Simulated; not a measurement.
C2H2OS at 6 levels of theory: results, times and hardware

C2H2OS has 6 atoms, and is taken here as neutral and with spin multiplicity 1. A run at the CCSD(T)/def2-TZVPP level (163 basis functions) finished in 36 s, on 2 threads of an Arm Neoverse V1.

Neighbour distances: C–S 1.64 Å, C–O 1.12 Å, S–H 1.36 Å, C–H 1.10 Å. No bond of normal length joins CH2S and CO, which come within 2.47 Å. Single points, run with an electronic-structure code. Settings: def2-TZVPP (163 functions). Each one ran with 2 threads of an Arm Neoverse V1.

Method     Energy (hartree)  Correlation energy (hartree)  HOMO–LUMO gap (eV)  Wall time  Notes
PBE-D4     −550.43630        –                             –                   1.6 s
r²SCAN-D4  −550.66738        –                             –                   3.5 s
B3LYP-D4   −550.80962        –                             –                   2.3 s
PBE0-D4    −550.46428        –                             4.41                2.2 s
ωB97M-V    −550.71831        –                             –                   7.0 s
CCSD(T)    −550.01978        −0.74972                      –                   36 s       8 frozen orbitals

At the same numerical settings on the same kind of machine, r²SCAN-D4 took about 2.2 times as long as PBE-D4, ωB97M-V about 4.4 times and CCSD(T) about 22 times.

The CCSD(T) run was launched with:
    dft run in.yaml --threads 2 --pin off --events-out ev --progress --plain --max-ram 4352MiB

Times are wall-clock times, each measured once on a host shared with other jobs, which makes it rough. The program was a development build of December 2026, and later builds may differ in speed. Unless noted, its times include a search for a lower state from other starts. Results belong to these settings; their convergence is not shown here.
